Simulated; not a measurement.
The cost of calculations on C6H4

C6H4 has 10 atoms, and is taken here as neutral and with spin multiplicity 1. A run at the CCSD(T)/def2-TZVPP level (242 basis functions) needed 3.1 min, on 4 threads of an Arm Neoverse N1, building on an earlier run. Every run below took under five minutes.

Neighbour distances: C–C 1.35 to 1.57 Å, C–H 1.09 to 1.10 Å. Single points, computed with an electronic-structure code. Settings: no search from other starts; started from an earlier run.

Method      Basis                       Energy (hartree)  Correlation energy (hartree)  HOMO–LUMO gap (eV)  Wall time  Hardware                    Notes
PBE-D4      def2-TZVP (210 functions)   −230.69309        –                             3.73                2.4 s      4 threads, Arm Neoverse N1
r²SCAN-D4   def2-TZVP (210 functions)   −230.84403        –                             4.06                5.0 s      4 threads, Arm Neoverse N1
PBE0-D4     def2-TZVP (210 functions)   −230.70490        –                             5.65                2.2 s      4 threads, Arm Neoverse V2
r²SCAN0-D4  def2-TZVP (210 functions)   −230.81338        –                             5.86                6.0 s      4 threads, Arm Neoverse N1
ωB97M-V     def2-TZVP (210 functions)   −230.88541        –                             9.84                10 s       4 threads, Arm Neoverse N1
B2PLYP      def2-TZVP (210 functions)   −230.76768        –                             –                   3.5 s      4 threads, Arm Neoverse V2  6 frozen orbitals
MP2         def2-TZVP (210 functions)   −230.38072        −0.92813                      –                   3.3 s      4 threads, Arm Neoverse N1  6 frozen orbitals
RPA@PBE     def2-TZVP (210 functions)   −230.84692        −1.44418                      –                   6.5 s      4 threads, Arm Neoverse N1  6 frozen orbitals
CCSD(T)     def2-TZVPP (242 functions)  −230.45700        −1.00310                      –                   3.1 min    4 threads, Arm Neoverse N1  6 frozen orbitals

No ratio to PBE-D4/def2-TZVP is drawn for the higher levels, because of different hardware or settings or a start from an earlier run.

The CCSD(T)/def2-TZVPP run was launched with:
    dft run in.yaml --threads 4 --pin off --events-out ev --progress --plain --max-ram 8704MiB

Each time is the wall time of a single run on a shared host, where other jobs can slow it. The times of the program are those of a development build of December 2026. The results hold for the settings shown, and need not be converged.
